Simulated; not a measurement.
# Timings for SrBH5: PBEsol and r²SCAN

The system is a crystal of composition SrBH5. A relaxation of cell and atoms at the r²SCAN+rVV10 level (7 atoms, 8×8×6 k mesh) needed 14 s, on 4 threads of an Arm Neoverse V1. Every run below took under a minute.

Starting cell: 7 atoms, space group P4/mmm, edges of 3.274, 3.274 and 4.890 Å, angles of 90°, 7.49 Å³ per atom. Relaxation of cell and atoms, run with an electronic-structure code. Settings: plane waves to 500 eV with PAW; an 8×8×6 k mesh; no spin polarisation. r²SCAN+rVV10 took 14 s on 4 threads of an Arm Neoverse V1. Result: relaxed volume 7.80 Å³/atom, no gap.

Starting cell: 7 atoms, space group P4/mmm, edges of 3.849, 3.849 and 6.707 Å, angles of 90°, 14.19 Å³ per atom. Relaxation of cell and atoms, run with an electronic-structure code. Settings: plane waves to 420 eV with PAW; a 6×6×4 k mesh; no spin polarisation. PBEsol took 12 s on 4 threads of an Arm Neoverse V1. Result: relaxed volume 7.49 Å³/atom, no gap.

The r²SCAN+rVV10 run was launched with `dft run input.yaml --threads 4 --pin off --max-ram 4608MiB --backend cpu --events-out ev --progress --plain --runs-dir out`.

Each time is the wall time of a single run on a host shared with other jobs, which makes it rough. The program was a development build of December 2026, and later builds may differ in speed. The results hold for the settings shown, and need not be converged.
